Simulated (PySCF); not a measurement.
# The cost of calculations on C6H8GeO2

C6H8GeO2 (SMILES Oc1ccc([O][GeH3])cc1) has 17 atoms, and is taken here as neutral and with spin multiplicity 1. An NMR calculation at the PBE0/pcSseg-1 level (217 basis functions) took 37 s in PySCF, on 1 thread of an Intel Xeon Platinum 8488C (Sapphire Rapids). Every run below took under five minutes.

Neighbour distances include: Ge–O 1.80 Å, C–O 1.35 Å, C–C 1.39 to 1.40 Å, Ge–H 1.53 to 1.54 Å. TDDFT calculation with polarisability, run with PySCF 2.14.0 (with in-house routines). Settings: def2-SVPD (268 functions); density fitting; continuum solvent, chloroform. ωB97X-D (6 singlets) took 69 s on 1 thread of an Intel Xeon Platinum 8488C (Sapphire Rapids). Result: lowest singlet excitation 4.71 eV, HOMO–LUMO gap 9.04 eV.

The geometry is the same as above. NMR calculation, run with PySCF 2.14.0 (with in-house routines). Settings: pcSseg-1 (217 functions); density fitting; continuum solvent, chloroform. PBE0 took 37 s on 1 thread of an Intel Xeon Platinum 8488C (Sapphire Rapids). Result: mean C shielding 52.0 ppm, mean H shielding 25.34 ppm, HOMO–LUMO gap 5.62 eV.

Times are wall-clock times, each measured once on a host shared with other jobs, which makes it rough. The results hold for the settings shown, and need not be converged.
